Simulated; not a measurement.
# What PBE and CCSD(T) cost for MgF2

MgF2 has 3 atoms, and is taken here with a charge of −1 and with spin multiplicity 4, which need not be its ground state. A run at the CCSD(T)/def2-TZVPPD level (115 basis functions) took 14 s, on 4 threads of an AMD EPYC 7B13 (Zen 3), building on an earlier run. Every run below took under a minute.

Neighbour distances: Mg–F 1.96 Å. Single points, run with an electronic-structure code. Settings: unrestricted; no search from other starts; started from an earlier run. Hardware for each run: 4 threads of an AMD EPYC 7B13 (Zen 3).

| Method | Basis | Energy (hartree) | Correlation energy (hartree) | Wall time | Notes |
| --- | --- | --- | --- | --- | --- |
| BLYP-D4 | def2-TZVPD (115 functions) | −399.81261 | – | 1.9 s |  |
| PBE-D4 | def2-TZVPD (115 functions) | −399.50658 | – | 1.4 s |  |
| r²SCAN-D4 | def2-TZVPD (115 functions) | −399.70697 | – | 4.2 s |  |
| BHLYP-D4 | def2-TZVPD (115 functions) | −399.72067 | – | 3.6 s |  |
| LC-ωPBE | def2-TZVPD (115 functions) | −399.61487 | – | 3.4 s |  |
| ωB97X-V | def2-TZVPD (115 functions) | −399.68604 | – | 8.0 s |  |
| MP2 | def2-TZVPD (115 functions) | −399.18703 | −0.66701 | 1.8 s | 3 frozen orbitals |
| RPA@PBE | def2-TZVPD (115 functions) | −399.55875 | −1.08508 | 2.5 s | 3 frozen orbitals |
| CCSD(T) | def2-TZVPPD (115 functions) | −399.23528 | −0.71526 | 14 s | 3 frozen orbitals |

No ratio to PBE-D4/def2-TZVPD is drawn for the higher levels, because of different settings or a start from an earlier run. The highest filled level lies above zero in at least one run, where the extra charge is then held only by the finite basis. The T1 diagnostic reaches 0.052, so coupled cluster is less dependable here than usual.

The CCSD(T)/def2-TZVPPD run was launched with `dft run in.yaml --threads 4 --pin off --events-out ev --progress --plain --max-ram 3916MiB`.

Times are wall-clock times, each measured once on a host shared with other jobs, which makes it rough. The times of the program are those of a development build of December 2026. Results belong to these settings; their convergence is not shown here.
